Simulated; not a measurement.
# How long does MP2 take for CH2O3?

CH2O3 (SMILES [O+]=C(O)O) has 6 atoms, and is taken here with a charge of +1 and with spin multiplicity 2. A run at the MP2/def2-QZVPP level (284 basis functions) took 26 s, on 4 threads of an Arm Neoverse N1. Every run below took under five minutes.

Neighbour distances: C–O 1.27 to 1.28 Å, O–H 0.97 Å. Single points, computed with an electronic-structure code. Settings: unrestricted. Hardware for each run: 4 threads of an Arm Neoverse N1.

| Method | Basis | Energy (hartree) | Correlation energy (hartree) | Wall time | Notes |
| --- | --- | --- | --- | --- | --- |
| LDA | def2-TZVPP | −262.77325 | – | 2.2 s |  |
| PBE-D4 | def2-TZVPP | −264.45645 | – | 3.8 s |  |
| r²SCAN-D4 | def2-TZVPP | −264.60280 | – | 5.2 s |  |
| B3LYP-D4 | def2-TZVPP | −264.72573 | – | 4.4 s |  |
| PBE0-D4 | def2-SVP (66 functions) | −264.13369 | – | 1.5 s |  |
| ωB97M-V | def2-TZVPP | −264.64956 | – | 19 s |  |
| B2PLYP | def2-TZVPP | −264.54697 | – | 5.9 s | 4 frozen orbitals |
| MP2 | def2-QZVPP (284 functions) | −264.28237 | −0.84820 | 26 s | 4 frozen orbitals |
| CCSD(T) | def2-TZVPP | −264.25630 | −0.83392 | 94 s | 4 frozen orbitals |

No ratio to PBE-D4/def2-TZVPP is drawn for the higher levels, because of different settings or searches for a lower state.

Neighbour distances at the start: C–O 1.28 Å, O–H 0.98 Å. Geometry optimisations, run with an electronic-structure code. Settings: unrestricted. Hardware for each run: 4 threads of an AMD EPYC 9R45 (Zen 5).

| Method | Basis | Energy (hartree) | Correlation energy (hartree) | Wall time | Notes |
| --- | --- | --- | --- | --- | --- |
| PBE | def2-TZVP (136 functions) | −264.45256 | – | 5.4 s |  |
| HF | cc-pVTZ (148 functions) | −263.41234 | – | 6.0 s |  |
| ωB97X-V | def2-TZVP (136 functions) | −264.63027 | – | 27 s |  |
| B2PLYP | def2-TZVP (136 functions) | −264.54229 | – | 18 s | 4 frozen orbitals |
| MP2 | cc-pVTZ (148 functions) | −264.20052 | −0.79087 | 15 s | 4 frozen orbitals |

No ratio to PBE/def2-TZVP is drawn for ωB97X-V/def2-TZVP, B2PLYP/def2-TZVP or MP2/cc-pVTZ, because of different settings or possibly different numbers of steps.

The MP2/def2-QZVPP run was launched with `dft run input.yaml --threads 4 --pin off --max-ram 10240MiB --backend cpu --events-out ev --progress --plain --runs-dir out`.

Times are wall-clock times, each measured once on a host shared with other jobs, which makes it rough. The program was a development build of December 2026, and later builds may differ in speed. Unless noted, its times include a search for a lower state from other starts. The results hold for the settings shown, and need not be converged.
